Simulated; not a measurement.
# The cost of calculations on ZnInNO

ZnInNO has 4 atoms, and is taken here as neutral and with spin multiplicity 3, which need not be its ground state. A run at the PBE0/def2-TZVPD level (184 basis functions) took 13 s, on 2 threads of an Arm Neoverse V1. Every run below took under a minute.

Neighbour distances: Zn–In 2.87 Å, In–N 2.15 Å, N–O 1.25 Å. Single points, run with an electronic-structure code. Settings: unrestricted. Hardware for each run: 2 threads of an Arm Neoverse V1.

| Method | Basis | Energy (hartree) | Wall time | Notes |
| --- | --- | --- | --- | --- |
| r²SCAN-D4 | def2-SVP (85 functions) | −2099.07337 | 3.9 s | no search from other starts; core potential |
| HF | STO-3G (55 functions) | −7567.89400 | 50 s |  |

No cost ratio is given, since the runs differ in settings. ⟨S²⟩ of the unrestricted determinant reaches 4.06, against 2.00 for a pure spin state.

Another geometry was used too. Neighbour distances: Zn–In 3.21 Å, In–N 2.27 Å, N–O 1.20 Å. Single point with forces, computed with an electronic-structure code. Settings: def2-TZVPD (184 functions); unrestricted; core potential. PBE0 took 13 s on 2 threads of an Arm Neoverse V1. Result: energy −2099.12214 hartree, dipole 2.96 D.

The PBE0/def2-TZVPD run was launched with `dft run input.yaml --threads 2 --pin off --max-ram 4350MiB --events-out events.jsonl --progress --plain --runs-dir runs`.

Each time is the wall time of a single run on a host shared with other jobs, which makes it rough. The program was a development build of December 2026, and later builds may differ in speed. Unless noted, its times include a search for a lower state from other starts. Results belong to these settings; their convergence is not shown here.
